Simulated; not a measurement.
# B64N64H: results and run times by method

The system is a supercell of composition B64N64H with a charge of +1 per cell. A run at the HSE06 level (129 atoms, 1×1×1 shifted k mesh) finished in 19 s, on one NVIDIA H100 GPU and 4 threads of an AMD EPYC 7R13 (Zen 3). Every run below took under a minute.

Cell: 129 atoms, edges of 9.953, 9.953 and 12.991 Å, angles of 90°, 90° and 120°, 8.64 Å³ per atom. Single points with forces, run with an electronic-structure code. Settings: a 1×1×1 shifted k mesh; no spin polarisation. Hardware for each run: one NVIDIA H100 GPU and 4 threads of an AMD EPYC 7R13 (Zen 3).

| Method | Basis | Gap (eV) | Largest force (eV/Å) | Wall time |
| --- | --- | --- | --- | --- |
| r²SCAN | PAW (an earlier set), 500 eV | 4.35 | 0.128 | 3.7 s |
| HSE06 | PAW (an earlier set), 420 eV | 5.11 | 0.126 | 19 s |

No ratio is drawn from the two times, since the runs differ in settings.

Each time is the wall time of a single run on a host shared with other jobs, which makes it rough. Other jobs may have used the GPU too. The times of the program are those of a development build of December 2026. Gaps lie between the cell's highest filled and lowest empty level on the k mesh. The 1×1×1 mesh is coarse, and a denser one would cost more. Results belong to these settings; their convergence is not shown here.
